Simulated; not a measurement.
CHInOSi: results and run times by method

CHInOSi (SMILES C#[Si][O][In]) has 5 atoms, and is taken here as neutral and with spin multiplicity 1. A run at the r²SCAN-D4/def2-SVP level (77 basis functions) finished in 1.4 s, on 1 thread of an Intel Xeon 6975P-C (Granite Rapids). Every run below took under ten seconds.

Neighbour distances: In–O 2.04 Å, Si–O 1.58 Å, Si–C 1.71 Å, C–H 1.09 Å. Single points, run with an electronic-structure code. Each run used 1 thread of an Intel Xeon 6975P-C (Granite Rapids).

Method     Basis                    Energy (hartree)  HOMO–LUMO gap (eV)  Wall time  Notes
r²SCAN-D4  def2-SVP (77 functions)  −593.28602        1.76                1.4 s      no search from other starts; core potential
HF         STO-3G (47 functions)    −6080.05379       –                   0.56 s

No ratio is drawn from the two times, since the runs differ in settings.

The r²SCAN-D4/def2-SVP run was launched with:
    dft run input.yaml --threads 1 --pin off --max-ram 2610MiB --events-out events.jsonl --progress --plain --runs-dir runs

Times are wall-clock times, each measured once on a shared host, where other jobs can slow it. The program was a development build of December 2026, and later builds may differ in speed. Unless noted, its times include a search for a lower state from other starts. The results hold for the settings shown, and need not be converged.
